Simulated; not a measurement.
# C4H10Sn: results and run times by method

C4H10Sn (SMILES [CH3][Sn][CH](C)C) has 15 atoms, and is taken here as neutral and with spin multiplicity 1. A run at the CCSD(T)/def2-SVP level (132 basis functions) took 39 s, on 2 threads of an Arm Neoverse V2.

Neighbour distances: Sn–C 2.21 to 2.23 Å, C–C 1.52 to 1.53 Å, C–H 1.10 to 1.11 Å. Single points, run with an electronic-structure code. Settings: core potential. Each one ran with 2 threads of an Arm Neoverse V2.

| Method | Basis | Energy (hartree) | Correlation energy (hartree) | Wall time | Notes |
| --- | --- | --- | --- | --- | --- |
| MP2 | def2-TZVPP (314 functions) | −371.70392 | −1.03134 | 13 s | 8 frozen orbitals |
| CCSD(T) | def2-SVP (132 functions) | −371.27012 | −0.77629 | 39 s | 8 frozen orbitals |

No ratio is drawn from the two times, since the runs differ in settings.

Another geometry was used too. Neighbour distances: Sn–C 2.26 to 2.31 Å, C–C 1.53 Å, C–H 1.09 to 1.10 Å. Single point, computed with an electronic-structure code. Settings: def2-SVP (132 functions); no search from other starts; core potential. r²SCAN-D4 took 2.6 s on 2 threads of an Arm Neoverse V2. Result: energy −372.56859 hartree.

The CCSD(T)/def2-SVP run was launched with `dft run input.yaml --threads 2 --pin off --max-ram 4350MiB --events-out events.jsonl --progress --plain --runs-dir runs`.

Times are wall-clock times, each measured once on a host shared with other jobs, which makes it rough. The program was a development build of December 2026, and later builds may differ in speed. Unless noted, its times include a search for a lower state from other starts. Results belong to these settings; their convergence is not shown here.
